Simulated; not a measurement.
# Timings for PtTe2: PBE, PBE0 and more

PtTe2 has 3 atoms, and is taken here as neutral and with spin multiplicity 3, which need not be its ground state. A run at the PBE0-D4/def2-TZVPD level (161 basis functions) took 15 s, on 4 threads of an Arm Neoverse V2. Every run below took under a minute.

Neighbour distances: Pt–Te 2.43 to 2.44 Å. Single points, run with an electronic-structure code. Settings: def2-TZVPD (161 functions); unrestricted; no search from other starts; core potential. Each run used 4 threads of an Arm Neoverse V2.

| Method | Energy (hartree) | Wall time | Notes |
| --- | --- | --- | --- |
| PBE-D4 | −655.49004 | 7.5 s | started from an earlier run |
| r²SCAN-D4 | −655.70868 | 15 s | started from an earlier run |
| PBE0-D4 | −655.45018 | 15 s |  |

No ratio to PBE-D4 is drawn for r²SCAN-D4 or PBE0-D4, because of different settings or a start from an earlier run. ⟨S²⟩ of the unrestricted determinant reaches 2.48, against 2.00 for a pure spin state.

The PBE0-D4 run was launched with `dft run in.yaml --threads 4 --pin off --events-out ev --progress --plain --max-ram 3916MiB`.

Each time is the wall time of a single run on a shared host, where other jobs can slow it. The times of the program are those of a development build of December 2026. Results belong to these settings; their convergence is not shown here.
